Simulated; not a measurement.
# How long does HSE06 take for Mo18CS35?

The system is a supercell of composition Mo18CS35 with a charge of −1 per cell. A run at the HSE06 level (54 atoms, 1×1×1 shifted k mesh) finished in 9.4 min, on 8 threads of an Arm Neoverse V2, building on an earlier run. Every run below took under ten minutes.

Cell: 54 atoms, edges of 9.367, 9.367 and 12.083 Å, angles of 90°, 90° and 120°, 17.00 Å³ per atom. Single points with forces, run with an electronic-structure code. Settings: a 1×1×1 shifted k mesh; spin-polarised; total moment held. Hardware for each run: 8 threads of an Arm Neoverse V2.
- LDA (plane waves to 420 eV with PAW (an earlier set)): 31 s; gap 0.32 eV, largest force 0.538 eV/Å, net moment 1.00 μB
- PBE (plane waves to 550 eV with PAW (an earlier set)): 39 s; gap 0.46 eV, largest force 0.008 eV/Å, net moment 1.00 μB
- r²SCAN (plane waves to 500 eV with PAW (an earlier set)): 48 s; gap 0.78 eV, largest force 0.244 eV/Å, net moment 1.00 μB
- HSE06 (plane waves to 420 eV with PAW (an earlier set); started from an earlier run; also populations, field gradients and analysis of states): 9.4 min; largest force 0.641 eV/Å

No ratio to PBE is drawn for r²SCAN or HSE06, since the runs differ in settings. At one k point in this cell, the results of HSE06 may be off.

The HSE06 run was launched with `dft run input.yaml --threads 8 --pin off --max-ram 18841MiB --backend cpu --events-out ev --progress --plain --runs-dir out`.

Each time is the wall time of a single run on a host shared with other jobs, which makes it rough. The program was a development build of December 2026, and later builds may differ in speed. With spin, its times can include a search for a lower state. Gaps lie between the cell's highest filled and lowest empty level on the k mesh. The 1×1×1 mesh is coarse, and a denser one would cost more. The results hold for the settings shown, and need not be converged.
